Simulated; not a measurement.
# How long does r²SCAN take for InGeSiH3?

InGeSiH3 has 6 atoms, and is taken here as neutral and with spin multiplicity 1. A run at the r²SCAN-D4/def2-SVP level (91 basis functions) took 2.0 s, on 2 threads of an Intel Xeon Platinum 8259CL (Cascade Lake). Every run below took under ten seconds.

Neighbour distances: In–Ge 2.78 Å, Ge–Si 2.42 Å, Ge–H 1.61 Å, Si–H 1.65 Å. No bond of normal length joins InGeSiH2 and H, which come within 2.02 Å. Single points, run with an electronic-structure code. Each run used 2 threads of an Intel Xeon Platinum 8259CL (Cascade Lake).

| Method | Basis | Energy (hartree) | HOMO–LUMO gap (eV) | Wall time | Notes |
| --- | --- | --- | --- | --- | --- |
| r²SCAN-D4 | def2-SVP (91 functions) | −2558.04076 | 1.44 | 2.0 s | no search from other starts; core potential |
| HF | STO-3G (57 functions) | −8021.76997 | – | 0.93 s |  |

No ratio is drawn from the two times, since the runs differ in settings.

The r²SCAN-D4/def2-SVP run was launched with `dft run input.yaml --threads 2 --pin off --max-ram 4350MiB --events-out events.jsonl --progress --plain --runs-dir runs`.

Each time is the wall time of a single run on a host shared with other jobs, which makes it rough. The program was a development build of December 2026, and later builds may differ in speed. Unless noted, its times include a search for a lower state from other starts. The results hold for the settings shown, and need not be converged.
